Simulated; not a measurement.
# The cost of calculations on C2H7FOSi

C2H7FOSi (SMILES C[SiH2]OCF) has 12 atoms, and is taken here as neutral and with spin multiplicity 1. A run at the CCSD(T)/def2-TZVPP level (264 basis functions) needed 1.9 min, on 4 threads of an Intel Xeon Platinum 8175M (Skylake). Every run below took under five minutes.

Neighbour distances include: Si–O 1.67 Å, Si–C 1.86 Å, C–F 1.38 Å, C–O 1.37 Å. Single points, run with an electronic-structure code. Each one ran with 4 threads of an Intel Xeon Platinum 8175M (Skylake).

| Method | Basis | Energy (hartree) | Correlation energy (hartree) | HOMO–LUMO gap (eV) | Dipole (D) | Wall time | Notes |
| --- | --- | --- | --- | --- | --- | --- | --- |
| BLYP-D4 | def2-TZVPP (264 functions) | −545.09160 | – | 6.99 | – | 2.0 s |  |
| revPBE-D4 | def2-TZVPP (264 functions) | −545.02101 | – | 7.00 | – | 2.0 s |  |
| B97M-V | def2-TZVPP (264 functions) | −545.01423 | – | 7.63 | – | 7.5 s |  |
| r²SCAN-D4 | def2-TZVPP (264 functions) | −544.99391 | – | 7.74 | 0.69 | 4.2 s | also forces |
| CAM-B3LYP-D4 | def2-TZVPP (264 functions) | −545.07132 | – | 11.69 | – | 3.5 s |  |
| HSE06-D4 | def2-TZVPP (264 functions) | −544.73532 | – | 8.53 | – | 3.2 s |  |
| PBE0-D4 | def2-TZVPP (264 functions) | −544.75487 | – | 9.31 | – | 2.8 s |  |
| B2PLYP | def2-TZVPP (264 functions) | −544.84887 | – | – | – | 5.5 s | 9 frozen orbitals |
| MP2 | def2-QZVPP (508 functions) | −544.26890 | −1.03156 | – | – | 22 s | 9 frozen orbitals |
| RPA@PBE | def2-TZVPP (264 functions) | −544.71221 | −1.55966 | – | – | 4.8 s | 9 frozen orbitals |
| CCSD(T) | def2-TZVPP (264 functions) | −544.24863 | −1.03241 | – | – | 1.9 min | 9 frozen orbitals |

At the same numerical settings on the same kind of machine, B2PLYP/def2-TZVPP took about 2.7 times as long as BLYP-D4/def2-TZVPP, RPA@PBE/def2-TZVPP about 2.3 times and CCSD(T)/def2-TZVPP about 57 times. No ratio to BLYP-D4/def2-TZVPP is drawn for r²SCAN-D4/def2-TZVPP or MP2/def2-QZVPP, since the runs differ in settings.

The CCSD(T)/def2-TZVPP run was launched with `dft run in.yaml --threads 4 --pin off --events-out ev --progress --plain --max-ram 10444MiB`.

Times are wall-clock times, each measured once on a shared host, where other jobs can slow it. The times of the program are those of a development build of December 2026. Unless noted, its times include a search for a lower state from other starts. Results belong to these settings; their convergence is not shown here.
